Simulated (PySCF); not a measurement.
# Timings for C4H3OS2: PBE, PBE0 and more

C4H3OS2 (SMILES [O-]c1sccc1S) has 10 atoms, and is taken here with a charge of −1 and with spin multiplicity 1. An NMR calculation at the PBE0/pcSseg-1 level (148 basis functions) finished in 14 s in PySCF, on 1 thread of an Arm Neoverse V1.

Neighbour distances include: C–S 1.75 to 1.83 Å, C–O 1.23 Å, C–C 1.35 to 1.40 Å, S–H 1.33 Å. NMR calculations, run with PySCF 2.14.0 (with in-house routines). Settings: density fitting. Each one ran with 1 thread of an Arm Neoverse V1.

| Method | Basis | Mean C shielding (ppm) | Mean H shielding (ppm) | HOMO–LUMO gap (eV) | Wall time | Notes |
| --- | --- | --- | --- | --- | --- | --- |
| BLYP | aug-cc-pVDZ (196 functions) | 78.8 | 26.49 | 1.83 | 26 s |  |
| PBE | pcSseg-1 (148 functions) | 68.2 | 26.79 | 3.22 | 24 s | also field gradients and a triplet excitation |
| PBE0 | pcSseg-1 (148 functions) | 69.3 | 26.74 | 5.12 | 14 s | also field gradients |

No ratio to PBE/pcSseg-1 is drawn for PBE0/pcSseg-1, since the runs differ in settings.

Times are wall-clock times, each measured once on a host shared with other jobs, which makes it rough. Results belong to these settings; their convergence is not shown here.
